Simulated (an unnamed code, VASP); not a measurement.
# Timings for Cs3TlCl6: PBE, r²SCAN and more

The system is a crystal of composition Cs3TlCl6. A run at the r²SCAN level (10 atoms, 4×4×4 k mesh) finished in 74 s in the unnamed code, on 2 threads of an Arm Neoverse N1.

Cell: 10 atoms, space group Fm-3m, edges of 8.316 Å, angles of 60°, 40.67 Å³ per atom. Single points with forces, stress, Bader charges and fields on a grid, computed with the unnamed code. Settings: no spin polarisation.
- LDA (plane waves to 420 eV with PAW; 4×4×4 mesh): 49 s on 2 threads of an Arm Neoverse N1; gap 2.32 eV, pressure −2.2 GPa, largest force 0.223 eV/Å
- PBE (plane waves to 420 eV with PAW; 6×6×6 mesh): 2.1 min on 1 thread of an Arm Neoverse N1; gap 2.52 eV, pressure 0.0 GPa, largest force 0.001 eV/Å
- r²SCAN (plane waves to 500 eV with PAW; 4×4×4 mesh): 74 s on 2 threads of an Arm Neoverse N1; gap 2.92 eV, pressure −0.7 GPa, largest force 0.167 eV/Å

No ratio to PBE is drawn for r²SCAN, since the runs differ in hardware and settings.

Starting cell: 10 atoms, space group Fm-3m, edges of 8.127 Å, angles of 60°, 37.95 Å³ per atom. Relaxation of cell and atoms, computed with VASP 6.6.1. Settings: plane waves to 550 eV with PAW (Cl, Cs_sv, Tl_d); a 4×4×4 k mesh; no spin polarisation. r²SCAN+rVV10 result: relaxed volume 37.96 Å³/atom, gap 3.10 eV.

r²SCAN+rVV10 includes a first relaxation with PBE.

The r²SCAN run was launched with `dft run input.yaml --threads 2 --pin off --max-ram 4096MiB --backend cpu --events-out ev --progress --plain --runs-dir out`.

Each time is the wall time of a single run on a host shared with other jobs, which makes it rough. The times of the unnamed code are those of a development build of December 2026. Gaps are read on the k mesh, which can miss the band edges. The results hold for the settings shown, and need not be converged.
